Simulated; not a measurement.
# What PBEsol and HSE06 cost for MnB31P32

The system is a supercell of composition MnB31P32. A run at the HSE06 level (64 atoms, 1×1×1 shifted k mesh) took 1.9 min, on 7 threads of an Arm Neoverse V2. Every run below took under five minutes.

Starting cell: 64 atoms, edges of 9.040 Å, angles of 90°, 11.54 Å³ per atom. Relaxation of the atoms, run with an electronic-structure code. Further output: populations. Settings: plane waves to 420 eV with PAW; a 1×1×1 shifted k mesh; no spin polarisation; symmetry off. PBEsol took 20 s on 7 threads of an Arm Neoverse V2. Result: gap 1.00 eV.

Cell: 64 atoms, edges of 9.040 Å, angles of 90°, 11.54 Å³ per atom. Its atoms' positions may differ from those above. Single point with forces, populations and analysis of states, run with an electronic-structure code. Settings: plane waves to 420 eV with PAW; a 1×1×1 shifted k mesh; no spin polarisation; symmetry off. HSE06 took 1.9 min on 7 threads of an Arm Neoverse V2. Result: largest force 0.416 eV/Å.

At one k point in this cell, the results of HSE06 may be off.

The HSE06 run was launched with `dft run in.yaml --threads 7 --pin off --max-ram 13300MiB --runs-dir r --events-out ev --progress --plain`.

Each time is the wall time of a single run on a host shared with other jobs, which makes it rough. The program was a development build of December 2026, and later builds may differ in speed. Gaps lie between the cell's highest filled and lowest empty level on the k mesh. Results belong to these settings; their convergence is not shown here.
